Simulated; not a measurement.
# Cd2S2 at 6 levels of theory: results, times and hardware

Cd2S2 has 4 atoms, and is taken here as neutral and with spin multiplicity 1. A run at the CCSD(T)/def2-TZVP level (154 basis functions) took 3.6 min, on 2 threads of an Arm Neoverse V1, building on an earlier run. Every run below took under five minutes.

Neighbour distances: Cd–S 2.67 Å, S–S 1.99 Å. Single points, computed with an electronic-structure code. Settings: def2-TZVP (154 functions); no search from other starts; core potential; started from an earlier run. Each one ran with 2 threads of an Arm Neoverse V1.

| Method | Energy (hartree) | Correlation energy (hartree) | HOMO–LUMO gap (eV) | Dipole (D) | Wall time | Notes |
| --- | --- | --- | --- | --- | --- | --- |
| PBE-D4 | −1131.64371 | – | – | 3.17 | 3.0 s | also forces |
| r²SCAN-D4 | −1132.01120 | – | 0.06 | – | 7.0 s |  |
| BHLYP-D4 | −1131.76073 | – | 3.12 | – | 7.0 s |  |
| PBE0-D4 | −1131.66172 | – | 1.52 | – | 4.3 s |  |
| r²SCANh-D4 | −1131.97136 | – | 0.66 | – | 8.5 s |  |
| CCSD(T) | −1130.15888 | −1.37874 | – | – | 3.6 min | 10 frozen orbitals |

No ratio to PBE-D4 is drawn for the higher levels, since the runs differ in settings.

The CCSD(T) run was launched with `dft run in.yaml --threads 2 --pin off --events-out ev --progress --plain --max-ram 4352MiB`.

Times are wall-clock times, each measured once on a host shared with other jobs, which makes it rough. The program was a development build of December 2026, and later builds may differ in speed. The results hold for the settings shown, and need not be converged.
